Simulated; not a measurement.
# C4H4F3N3 at 3 levels of theory: results, times and hardware

C4H4F3N3 (SMILES Nn1cnc(C(F)(F)F)c1) has 14 atoms, and is taken here as neutral and with spin multiplicity 1. A run at the CCSD(T)/def2-SVP level (160 basis functions) needed 3.9 min, on 2 threads of an Intel Xeon at 2.5 GHz (Skylake/Cascade Lake). Every run below took under five minutes.

Neighbour distances include: C–F 1.34 to 1.35 Å, N–N 1.39 Å, C–N 1.31 to 1.38 Å, C–C 1.38 to 1.49 Å. Single points, run with an electronic-structure code. Each one ran with 2 threads of an Intel Xeon at 2.5 GHz (Skylake/Cascade Lake).
- MP2 (def2-TZVPP, 366 functions; 10 frozen orbitals): 54 s; energy −617.65845 hartree, correlation energy −1.97456 hartree
- CCSD(T) (def2-SVP, 160 functions; 10 frozen orbitals): 3.9 min; energy −616.59249 hartree, correlation energy −1.64127 hartree

No ratio is drawn from the two times, since the runs differ in settings.

Another geometry was used too. Neighbour distances include: C–F 1.34 to 1.35 Å, N–N 1.39 Å, C–N 1.30 to 1.37 Å, C–C 1.37 to 1.49 Å. Single point, run with an electronic-structure code. Settings: def2-SVP (160 functions); no search from other starts. r²SCAN-D4 took 6.6 s on 2 threads of an Intel Xeon at 2.5 GHz (Skylake/Cascade Lake). Result: energy −617.82938 hartree, HOMO–LUMO gap 5.71 eV.

The CCSD(T)/def2-SVP run was launched with `dft run input.yaml --threads 2 --pin off --max-ram 5220MiB --events-out events.jsonl --progress --plain --runs-dir runs`.

Each time is the wall time of a single run on a shared host, where other jobs can slow it. The program was a development build of December 2026, and later builds may differ in speed. Unless noted, its times include a search for a lower state from other starts. The results hold for the settings shown, and need not be converged.
